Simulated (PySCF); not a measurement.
# What WP04 and PBE0 cost for C3H8O2Si2

C3H8O2Si2 (SMILES O=COC([SiH3])=C[SiH3]) has 15 atoms, and is taken here as neutral and with spin multiplicity 1. An NMR calculation at the PBE0/pcSseg-1 level (173 basis functions) needed 44 s in PySCF, on 1 thread of an Arm Neoverse N1. Every run below took under a minute.

Neighbour distances include: Si–C 1.88 to 1.91 Å, C–O 1.20 to 1.40 Å, C–C 1.34 Å, Si–H 1.49 to 1.50 Å. NMR calculations, run with PySCF 2.14.0 (with in-house routines). Settings: pcSseg-1 (173 functions); density fitting. Each run used 1 thread of an Arm Neoverse N1.

| Method | Mean C shielding (ppm) | Mean H shielding (ppm) | HOMO–LUMO gap (eV) | Wall time | Notes |
| --- | --- | --- | --- | --- | --- |
| PBE0 | 32.4 | 26.17 | 6.30 | 44 s | continuum solvent, tetrahydrofuran |
| WP04 | 19.6 | 27.04 | 5.30 | 39 s |  |

No ratio is drawn from the two times, since the runs differ in settings.

Times are wall-clock times, each measured once on a host shared with other jobs, which makes it rough. Results belong to these settings; their convergence is not shown here.
